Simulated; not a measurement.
# CH3BGa at 3 levels of theory: results, times and hardware

CH3BGa (SMILES [BH2-]1[CH][Ga+]1) has 6 atoms, and is taken here as neutral and with spin multiplicity 2. A run at the CCSD(T)/def2-SVP level (75 basis functions) took 26 s, on 1 thread of an Arm Neoverse N1.

Neighbour distances include: Ga–C 1.97 Å, Ga–B 2.46 Å, B–C 1.46 Å, C–H 1.08 Å. Single points, run with an electronic-structure code. Settings: unrestricted. Each one ran with 1 thread of an Arm Neoverse N1.

| Method | Basis | Energy (hartree) | Correlation energy (hartree) | Dipole (D) | Wall time | Notes |
| --- | --- | --- | --- | --- | --- | --- |
| PBE0 | def2-TZVPD (155 functions) | −1989.21665 | – | 2.41 | 24 s | also forces |
| MP2 | def2-TZVPP (152 functions) | −1987.95621 | −0.46273 | – | 34 s | 11 frozen orbitals |
| CCSD(T) | def2-SVP (75 functions) | −1987.62054 | −0.44973 | – | 26 s | 11 frozen orbitals |

No ratio to PBE0/def2-TZVPD is drawn for MP2/def2-TZVPP or CCSD(T)/def2-SVP, since the runs differ in settings.

The CCSD(T)/def2-SVP run was launched with `dft run input.yaml --threads 1 --pin off --max-ram 2610MiB --events-out events.jsonl --progress --plain --runs-dir runs`.

Each time is the wall time of a single run on a shared host, where other jobs can slow it. The times of the program are those of a development build of December 2026. Unless noted, its times include a search for a lower state from other starts. Results belong to these settings; their convergence is not shown here.
